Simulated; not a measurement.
# How long does CCSD(T) take for C6H9Cl2?

C6H9Cl2 (SMILES C[C+](C=CCCl)CCl) has 17 atoms, and is taken here with a charge of +1 and with spin multiplicity 1. A run at the CCSD(T)/def2-SVP level (165 basis functions) finished in 60 s, on 4 threads of an Arm Neoverse V2. Every run below took under five minutes.

Neighbour distances: C–Cl 1.81 Å, C–C 1.38 to 1.50 Å, C–H 1.09 to 1.11 Å. Single points, computed with an electronic-structure code. Each one ran with 4 threads of an Arm Neoverse V2.

| Method | Basis | Energy (hartree) | Correlation energy (hartree) | Wall time | Notes |
| --- | --- | --- | --- | --- | --- |
| MP2 | def2-TZVPP (396 functions) | −1152.61056 | −1.34316 | 14 s | 16 frozen orbitals |
| CCSD(T) | def2-SVP (165 functions) | −1151.88084 | −1.18966 | 60 s | 16 frozen orbitals |

No cost ratio is given, since the runs differ in settings.

Another geometry was used too. Neighbour distances: C–Cl 1.82 Å, C–C 1.37 to 1.48 Å, C–H 1.08 to 1.10 Å. Single point, computed with an electronic-structure code. Settings: def2-SVP (165 functions); no search from other starts. r²SCAN-D4 took 2.6 s on 4 threads of an Arm Neoverse V2. Result: energy −1153.47934 hartree.

The CCSD(T)/def2-SVP run was launched with `dft run input.yaml --threads 4 --pin off --max-ram 7830MiB --events-out events.jsonl --progress --plain --runs-dir runs`.

Times are wall-clock times, each measured once on a host shared with other jobs, which makes it rough. The times of the program are those of a development build of December 2026. Unless noted, its times include a search for a lower state from other starts. Results belong to these settings; their convergence is not shown here.
